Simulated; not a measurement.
# BeBNH2IF at 4 levels of theory: results, times and hardware

BeBNH2IF (SMILES FB[NH][Be][I]) has 7 atoms, and is taken here as neutral and with spin multiplicity 1. A run at the CCSD(T)/def2-SVP level (87 basis functions) needed 41 s, on 1 thread of an AMD EPYC (Zen 3).

Neighbour distances include: Be–I 2.17 Å, B–F 1.34 Å, B–N 1.41 Å, Be–N 1.53 Å. Single points, run with an electronic-structure code. Settings: core potential. Hardware for each run: 1 thread of an AMD EPYC (Zen 3).
- PBE0 (def2-TZVPD, 213 functions; also forces): 29 s; energy −493.17238 hartree, HOMO–LUMO gap 7.42 eV, dipole 1.31 D
- MP2 (def2-TZVPP, 190 functions; 7 frozen orbitals): 18 s; energy −492.43940 hartree, correlation energy −1.10973 hartree
- CCSD(T) (def2-SVP, 87 functions; 7 frozen orbitals): 41 s; energy −491.69635 hartree, correlation energy −0.61428 hartree

No ratio to PBE0/def2-TZVPD is drawn for MP2/def2-TZVPP or CCSD(T)/def2-SVP, since the runs differ in settings.

Another geometry was used too. Neighbour distances include: Be–I 2.19 Å, B–F 1.33 Å, B–N 1.40 Å, Be–N 1.53 Å. Single point, run with an electronic-structure code. Settings: def2-SVP (87 functions); no search from other starts; core potential. r²SCAN-D4 took 6.0 s on 1 thread of an AMD EPYC (Zen 3). Result: energy −493.15247 hartree.

The CCSD(T)/def2-SVP run was launched with `dft run input.yaml --threads 1 --pin off --max-ram 2610MiB --events-out events.jsonl --progress --plain --runs-dir runs`.

Times are wall-clock times, each measured once on a shared host, where other jobs can slow it. The program was a development build of December 2026, and later builds may differ in speed. Unless noted, its times include a search for a lower state from other starts. Results belong to these settings; their convergence is not shown here.
